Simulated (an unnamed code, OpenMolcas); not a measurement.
Timings for CH5NO: r²SCAN, CCSD(T) and more

CH5NO (SMILES NCO) has 8 atoms, and is taken here as neutral and with spin multiplicity 1. A run at the CCSD(T)/cc-pVDZ level (67 basis functions) took 17 s in OpenMolcas, on 1 thread of an Arm Neoverse V2. Every run below took under a minute.

Neighbour distances include: C–O 1.39 Å, C–N 1.45 Å, O–H 0.96 Å, N–H 1.01 to 1.02 Å. Single points, computed with OpenMolcas 26.06. Each run used 1 thread of an Arm Neoverse V2.

Method   Basis                    Energy (hartree)  Correlation energy (hartree)  HOMO–LUMO gap (eV)  Dipole (D)  Wall time  Notes
HF       def2-SVP (67 functions)  −169.94784        –                             15.81               1.82        3.6 s      also forces
B3LYP    6-31G* (55 functions)    −171.06702        –                             8.89                1.64        17 s       Cartesian functions; also forces
PBE0     def2-SVP (67 functions)  −170.75555        –                             8.84                1.67        20 s       also forces
MP2      def2-SVP (67 functions)  −170.45043        −0.50259                      –                   –           3.3 s      3 frozen orbitals
CCSD(T)  cc-pVDZ (67 functions)   −170.63720        −0.54797                      –                   –           17 s       3 frozen orbitals

At the same numerical settings on the same kind of machine, PBE0/def2-SVP took about 5.5 times as long as HF/def2-SVP. No ratio to HF/def2-SVP is drawn for B3LYP/6-31G*, MP2/def2-SVP or CCSD(T)/cc-pVDZ, since the runs differ in settings.

Another geometry was used too. Neighbour distances include: C–O 1.41 Å, C–N 1.43 Å, O–H 0.96 Å, N–H 1.01 Å. Single point, computed with the unnamed code. Settings: def2-SVP (67 functions); no search from other starts. r²SCAN-D4 result: energy −170.85116 hartree.

The CCSD(T)/cc-pVDZ run was launched with:
    pymolcas mol.inp > mol.log

Times are wall-clock times, each measured once on a host shared with other jobs, which makes it rough. The unnamed code was a development build of December 2026. Results belong to these settings; their convergence is not shown here.
